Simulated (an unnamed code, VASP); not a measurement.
# NaF: results and run times by method

The system is a crystal of composition NaF. A run at the G₀W₀@PBE level (2 atoms, 6×6×6 k mesh) needed 7.5 s in the unnamed code, on one NVIDIA H100 GPU and 2 threads of an AMD EPYC 7R13 (Zen 3).

Cell: 2 atoms, space group Pm-3m, edges of 2.793 Å, angles of 90°, 10.90 Å³ per atom. Single points, computed with the unnamed code. Settings: no spin polarisation.

| Method | Basis | k mesh | Gap (eV) | Pressure (GPa) | Correlation energy (eV/atom) | Wall time | Hardware | Notes |
| --- | --- | --- | --- | --- | --- | --- | --- | --- |
| PBE | PAW, 420 eV | 6×6×6 | 6.13 | 4.4 | – | 0.66 s | 4 threads, Arm Neoverse N1 | also forces, stress and fields on a grid |
| r²SCAN | PAW, 500 eV | 10×10×10 | 7.06 | 0.0 | – | 8.8 s | 2 threads, Intel Xeon at 2.5 GHz (Skylake/Cascade Lake) | also forces, stress and bands on a path |
| HF | PAW, 420 eV | 6×6×6 | 18.50 | 1.1 | – | 38 s | 2 threads, Intel Xeon at 2.5 GHz (Skylake/Cascade Lake) | also forces, stress and bands on a path |
| HSE06 | PAW, 420 eV | 6×6×6 | 8.33 | 1.8 | – | 75 s | 2 threads, Intel Xeon at 2.5 GHz (Skylake/Cascade Lake) | also forces, stress and bands on a path |
| PBE0 | PAW, 420 eV | 6×6×6 | 9.10 | 1.7 | – | 71 s | 2 threads, Intel Xeon at 2.5 GHz (Skylake/Cascade Lake) | also forces, stress and bands on a path |
| RPA@PBE | norm-conserving potentials, 1320 eV | 6×6×6 | – | – | −12.121 | 10 min | 1 × NVIDIA H100 + 2 threads, AMD EPYC 7R13 (Zen 3) | response to 480 eV, extrapolated; also fields on a grid |
| G₀W₀@LDA | PAW, 420 eV | 4×4×4 | 10.16 | – | – | 3.5 s | 2 threads, Arm Neoverse V1 | 81 empty bands; screening to 140 eV; contour deformation |
| G₀W₀@PBE | PAW, 420 eV | 6×6×6 | 10.41 | – | – | 7.5 s | 1 × NVIDIA H100 + 2 threads, AMD EPYC 7R13 (Zen 3) | 231 empty bands; screening to 260 eV; contour deformation |
| G₀W₀@PBE0 | PAW, 420 eV | 6×6×6 | 11.51 | – | – | 15 s | 1 × NVIDIA H100 + 2 threads, AMD EPYC 7R13 (Zen 3) | 119 empty bands; screening to 180 eV; contour deformation |

No ratio to PBE is drawn for the higher levels, since the runs differ in hardware and settings. From PBE to HSE06 the gap goes from 6.13 to 8.33 eV. The 10.16 eV of G₀W₀@LDA is a quasiparticle gap; its starting point has 5.79 eV.

The cell is the same as above. Single points, run with VASP 6.6.1. Settings: no spin polarisation.

| Method | Basis | k mesh | Gap (eV) | Pressure (GPa) | Hardware | Notes |
| --- | --- | --- | --- | --- | --- | --- |
| PBE | PAW (F, Na_pv), 520 eV | 4×4×4 | 6.11 | 4.2 | 1 MPI rank, Intel Xeon Platinum 8488C (Sapphire Rapids) |  |
| r²SCAN | PAW (F, Na_pv), 520 eV | 4×4×4 | 7.11 | −0.9 | 1 MPI rank, Intel Xeon Platinum 8488C (Sapphire Rapids) |  |
| HF | PAW (F, Na_pv), 520 eV | 6×6×6 | 18.42 | 1.7 | 1 MPI rank, AMD EPYC 9R45 (Zen 5) | also fields on a grid |
| HSE06 | PAW (F, Na_pv), 520 eV | 4×4×4 | 8.30 | 1.9 | 1 MPI rank, Intel Xeon Platinum 8488C (Sapphire Rapids) |  |
| G₀W₀@PBE | PAW (F_GW, Na_sv_GW), 500 eV | 4×4×4 | 10.30 | – | 1 MPI rank, Intel Xeon 6975P-C (Granite Rapids) | 89 bands; screening to 140 eV; PRECFOCK = Fast |

From PBE to HSE06 the gap goes from 6.11 to 8.30 eV. The 10.30 eV of G₀W₀@PBE is a quasiparticle gap; its starting point has 6.13 eV.

The starting cell is the same as above. Relaxation of cell and atoms, computed with the unnamed code. Settings: plane waves to 420 eV with PAW; a 6×6×6 k mesh; no spin polarisation. HSE06 took 86 s on 2 threads of an Intel Xeon at 2.5 GHz (Skylake/Cascade Lake). Result: relaxed volume 11.24 Å³/atom, gap 8.11 eV.

Starting cell: 2 atoms, space group Pm-3m, edges of 2.865 Å, angles of 90°, 11.76 Å³ per atom. Relaxations of cell and atoms, computed with VASP 6.6.1. Settings: an 8×8×8 k mesh; no spin polarisation.

| Method | Basis | Relaxed volume (Å³/atom) | Gap (eV) | Hardware |
| --- | --- | --- | --- | --- |
| LDA | PAW (F, Na_pv), 600 eV | 10.22 | 6.21 | 1 MPI rank, Intel Xeon Platinum 8259CL (Cascade Lake) |
| r²SCAN | PAW (F, Na_sv), 1250 eV | 10.91 | 7.05 | 1 MPI rank, AMD EPYC 9R45 (Zen 5) |

Each step of the r²SCAN (VASP, relaxation) run was launched with `mpirun -np 1 vasp_std > vasp.out`.

Times are wall-clock times, each measured once on a shared host, where other jobs can slow it. Other jobs may have used the GPU too. The unnamed code was a development build of December 2026, and later builds may differ in speed. Gaps are read on the k mesh, which can miss the band edges. The results hold for the settings shown, and need not be converged.
